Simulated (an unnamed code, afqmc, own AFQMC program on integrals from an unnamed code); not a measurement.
The cost of calculations on GeH

GeH has 2 atoms, and is taken here as neutral and with spin multiplicity 4, which need not be its ground state. A run at the full CI/cc-pVTZ level (57 basis functions) needed 45 s in the unnamed code, on 1 thread of an AMD EPYC 9R14 (Zen 4).

Neighbour distances: Ge–H 1.57 Å. The geometry need not be a minimum. Single points, computed with the unnamed code.

Method          Basis                   Energy (hartree)  Correlation energy (hartree)  Wall time  Hardware                                           Notes
PBE             cc-pVTZ (57 functions)  −2077.17596       –                             0.54 s     1 thread, AMD EPYC 9R14 (Zen 4)                    unrestricted
r²SCAN          cc-pVTZ (57 functions)  −2077.48731       –                             1.4 s      1 thread, AMD EPYC 7R13 (Zen 3)                    unrestricted
HF              cc-pVTZ (57 functions)  −2075.88967       –                             0.33 s     1 thread, AMD EPYC 9R14 (Zen 4)                    unrestricted
B3LYP           cc-pVTZ (57 functions)  −2077.53891       –                             0.69 s     1 thread, AMD EPYC 9R14 (Zen 4)                    unrestricted
BHLYP           cc-pVTZ (57 functions)  −2077.47485       –                             0.84 s     1 thread, AMD EPYC 9R14 (Zen 4)                    unrestricted
r²SCANh         cc-pVTZ (57 functions)  −2077.48081       –                             1.3 s      1 thread, AMD EPYC 9R14 (Zen 4)                    unrestricted
B2PLYP          cc-pVTZ (57 functions)  −2077.07985       –                             0.87 s     1 thread, AMD EPYC 9R14 (Zen 4)                    14 frozen orbitals; unrestricted
MP2             STO-3G (19 functions)   −2052.19254       −0.01187                      0.09 s     1 thread, Arm Neoverse V1                          14 frozen orbitals; unrestricted
RPA@PBE         cc-pVTZ (57 functions)  −2076.01903       −0.15177                      0.66 s     1 thread, AMD EPYC 9R14 (Zen 4)                    14 frozen orbitals; unrestricted
SC-NEVPT2(3,7)  cc-pVDZ (32 functions)  −2075.86684       –                             1.4 s      1 thread, AMD EPYC 9R14 (Zen 4)                    frozen core; restricted open-shell; also forces
BCCD            cc-pVTZ (57 functions)  −2075.96506       −0.07538                      0.75 s     1 thread, AMD EPYC 9R14 (Zen 4)                    14 frozen orbitals; unrestricted
CCSD(T)         cc-pVTZ (57 functions)  −2075.96766       −0.07799                      3.3 s      1 thread, AMD EPYC 9R14 (Zen 4)                    14 frozen orbitals; unrestricted; also forces
CCSD(T)         cc-pVQZ (98 functions)  −2075.97398       −0.08134                      3.1 s      1 thread, AMD EPYC 7R13 (Zen 3)                    14 frozen orbitals; unrestricted
CCSDT(Q)        cc-pVTZ (57 functions)  −2075.96835       −0.07868                      6.0 s      1 thread, AMD EPYC 9R14 (Zen 4)                    14 frozen orbitals; unrestricted
CCSDTQ          cc-pVTZ (57 functions)  −2075.96836       −0.07869                      7.0 s      1 × NVIDIA H100 + 1 thread, AMD EPYC 7R13 (Zen 3)  14 frozen orbitals; unrestricted
full CI         cc-pVTZ (57 functions)  −2075.96742       –                             45 s       1 thread, AMD EPYC 9R14 (Zen 4)                    14 frozen orbitals; restricted open-shell

No ratio to PBE/cc-pVTZ is drawn for the higher levels, because of different hardware or settings or searches for a lower state. CCSDTQ/cc-pVTZ lies 0.70 millihartree below CCSD(T)/cc-pVTZ.

The geometry is the same as above. Single point, computed with afqmc (an in-house AFQMC program). Settings: cc-pVTZ (57 functions); unrestricted; 5 correlated electrons; integrals made beforehand. AFQMC/HF (phaseless, with the HF trial state; statistical error 0.41 millihartree) result: energy −2075.96793 hartree.

The full CI/cc-pVTZ run was launched with:
    dft run in.yaml --threads 1 --pin off --events-out ev --progress --plain --max-ram 2393MiB

Each time is the wall time of a single run on a host shared with other jobs, which makes it rough. Other jobs may have used the GPU too. The times of the unnamed code are those of a development build of December 2026. Unless noted, its times include a search for a lower state from other starts. The results hold for the settings shown, and need not be converged.
